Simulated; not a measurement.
# Timings for C2H3LiO: PBE, CCSD(T) and more

C2H3LiO (SMILES [Li][O]C=C) has 7 atoms, and is taken here as neutral and with spin multiplicity 1. A run at the CCSD(T)/def2-TZVPP level (154 basis functions) needed 22 s, on 2 threads of an Arm Neoverse V2.

Neighbour distances: C–O 1.31 Å, C–C 1.34 Å, Li–O 1.60 Å, C–H 1.08 to 1.10 Å. Single points, run with an electronic-structure code. Settings: def2-TZVPP (154 functions). Hardware for each run: 2 threads of an Arm Neoverse V2.

| Method | Energy (hartree) | Correlation energy (hartree) | HOMO–LUMO gap (eV) | Wall time | Notes |
| --- | --- | --- | --- | --- | --- |
| PBE-D4 | −160.63491 | – | – | 1.4 s |  |
| r²SCAN-D4 | −160.74808 | – | – | 2.8 s |  |
| B3LYP-D4 | −160.85862 | – | – | 1.6 s |  |
| PBE0-D4 | −160.64274 | – | 3.73 | 1.6 s |  |
| ωB97M-V | −160.77085 | – | – | 6.0 s |  |
| CCSD(T) | −160.51728 | −0.65000 | – | 22 s | 3 frozen orbitals |

With matching settings and hardware, r²SCAN-D4 took about 2.0 times as long as PBE-D4, ωB97M-V about 4.5 times and CCSD(T) about 16 times.

The CCSD(T) run was launched with `dft run in.yaml --threads 2 --pin off --events-out ev --progress --plain --max-ram 4352MiB`.

Times are wall-clock times, each measured once on a shared host, where other jobs can slow it. The times of the program are those of a development build of December 2026. Unless noted, its times include a search for a lower state from other starts. The results hold for the settings shown, and need not be converged.
